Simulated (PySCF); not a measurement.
# The cost of calculations on C4H8BFO2

C4H8BFO2 (SMILES CC1(CF)COBO1) has 16 atoms, and is taken here as neutral and with spin multiplicity 1. An NMR calculation at the PBE0/pcSseg-1 level (176 basis functions) took 28 s in PySCF, on 1 thread of an Arm Neoverse V2. Every run below took under a minute.

Neighbour distances include: C–F 1.37 Å, C–O 1.42 to 1.43 Å, B–O 1.36 Å, C–C 1.51 to 1.54 Å. NMR calculations, run with PySCF 2.14.0 (with in-house routines). Settings: pcSseg-1 (176 functions); density fitting. Each one ran with 1 thread of an Arm Neoverse V2.

| Method | Mean C shielding (ppm) | Mean H shielding (ppm) | HOMO–LUMO gap (eV) | Wall time | Notes |
| --- | --- | --- | --- | --- | --- |
| KT2 | 116.2 | 28.10 | 6.57 | 31 s |  |
| PBE0 | 117.7 | 28.20 | 8.98 | 28 s | also field gradients and fields on a grid |

No ratio is drawn from the two times, since the runs differ in settings.

Times are wall-clock times, each measured once on a shared host, where other jobs can slow it. Results belong to these settings; their convergence is not shown here.
